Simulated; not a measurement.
What PBE and HSE06 cost for La3ScN4

The system is a crystal of composition La3ScN4. A run at the HSE06 level (8 atoms, 4×4×4 k mesh) took 2.7 min, on 4 threads of an Intel Xeon 6975P-C (Granite Rapids).

Cell: 8 atoms, space group Cm, edges of 6.953, 6.953 and 7.025 Å, angles of 120.8°, 120.8° and 33.5°, 19.79 Å³ per atom. Single points with forces, stress and bands on a path, computed with an electronic-structure code. Settings: no spin polarisation. Each run used 4 threads of an Intel Xeon 6975P-C (Granite Rapids).

Method  Basis        k mesh  Gap (eV)  Pressure (GPa)  Largest force (eV/Å)  Wall time
PBE     PAW, 420 eV  8×8×4   1.40      0.6             0.062                 12 s
r²SCAN  PAW, 500 eV  8×8×4   1.74      0.0             0.004                 19 s
HSE06   PAW, 420 eV  4×4×4   2.42      −0.9            0.177                 2.7 min
PBE0    PAW, 420 eV  4×4×4   3.11      −0.8            0.175                 2.8 min

No ratio to PBE is drawn for r²SCAN, HSE06 or PBE0, since the runs differ in settings.

Starting cell: 8 atoms, space group Cm, edges of 6.998, 6.998 and 6.988 Å, angles of 120.4°, 120.4° and 33.3°, 19.94 Å³ per atom. Relaxation of cell and atoms, run with an electronic-structure code. Further output: fields on a grid. Settings: plane waves to 500 eV with PAW; a 6×6×4 k mesh; no spin polarisation. r²SCAN took 68 s on 4 threads of an Intel Xeon 6975P-C (Granite Rapids). Result: relaxed volume 19.79 Å³/atom, gap 1.74 eV.

The HSE06 run was launched with:
    dft run input.yaml --threads 4 --pin off --max-ram 6451MiB --backend cpu --events-out ev --progress --plain --runs-dir out

Times are wall-clock times, each measured once on a shared host, where other jobs can slow it. The program was a development build of December 2026, and later builds may differ in speed. Gaps are read on the k mesh, which can miss the band edges. The results hold for the settings shown, and need not be converged.
